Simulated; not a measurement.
# The cost of calculations on Hf7CoHO16

The system is a supercell of composition Hf7CoHO16. A run at the HSE06 level (25 atoms, 1×1×1 shifted k mesh) needed 25 s, on one NVIDIA H100 GPU and 2 threads of an AMD EPYC 7R13 (Zen 3), building on an earlier run.

Cell: 25 atoms, edges of 7.192, 7.352 and 7.330 Å, angles of 58.7°, 60.8° and 60.5°, 10.95 Å³ per atom. Single points with forces, computed with an electronic-structure code. Settings: a 1×1×1 shifted k mesh; no spin polarisation. Each run used one NVIDIA H100 GPU and 2 threads of an AMD EPYC 7R13 (Zen 3).

| Method | Basis | Gap (eV) | Largest force (eV/Å) | Wall time | Notes |
| --- | --- | --- | --- | --- | --- |
| PBE | PAW (an earlier set), 550 eV | 1.41 | 0.024 | 10 s |  |
| r²SCAN | PAW (an earlier set), 500 eV | 2.25 | 0.461 | 9.8 s |  |
| HSE06 | PAW (an earlier set), 420 eV | 4.25 | 0.623 | 25 s | started from an earlier run; also populations and analysis of states |

No ratio to PBE is drawn for r²SCAN or HSE06, since the runs differ in settings.

Times are wall-clock times, each measured once on a host shared with other jobs, which makes it rough. Other jobs may have used the GPU too. The times of the program are those of a development build of December 2026. Gaps lie between the cell's highest filled and lowest empty level on the k mesh. The 1×1×1 mesh is coarse, and a denser one would cost more. Results belong to these settings; their convergence is not shown here.
